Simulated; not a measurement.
# The cost of calculations on LaPtGe

The system is a periodic cell of composition LaPtGe. A run at the r²SCAN level (30 atoms, 3×3×3 k mesh) took 19 s, on 8 threads of an Intel Xeon 6975P-C (Granite Rapids). Every run below took under a minute.

Cell: 30 atoms, space group I4_1md, edges of 9.617, 9.617 and 10.182 Å, angles of 118.2°, 118.2° and 90°, 23.36 Å³ per atom. Single point with forces, stress and fields on a grid, computed with an electronic-structure code. Settings: plane waves to 420 eV with PAW; a 3×3×3 k mesh; no spin polarisation. PBE took 18 s on 8 threads of an Intel Xeon 6975P-C (Granite Rapids). Result: no gap, pressure 0.0 GPa, largest force 0.033 eV/Å.

Another cell: 30 atoms, space group I4_1md, edges of 9.593, 9.593 and 10.128 Å, angles of 118.3°, 118.3° and 90°, 23.07 Å³ per atom. Single point with forces and stress, run with an electronic-structure code. Settings: plane waves to 500 eV with PAW; a 3×3×3 k mesh; no spin polarisation. r²SCAN took 19 s on 8 threads of an Intel Xeon 6975P-C (Granite Rapids). Result: no gap, pressure 0.0 GPa, largest force 0.045 eV/Å.

The r²SCAN run was launched with `dft run input.yaml --threads 8 --pin off --max-ram 14336MiB --backend cpu --events-out ev --progress --plain --runs-dir out`.

Times are wall-clock times, each measured once on a shared host, where other jobs can slow it. The times of the program are those of a development build of December 2026. Results belong to these settings; their convergence is not shown here.
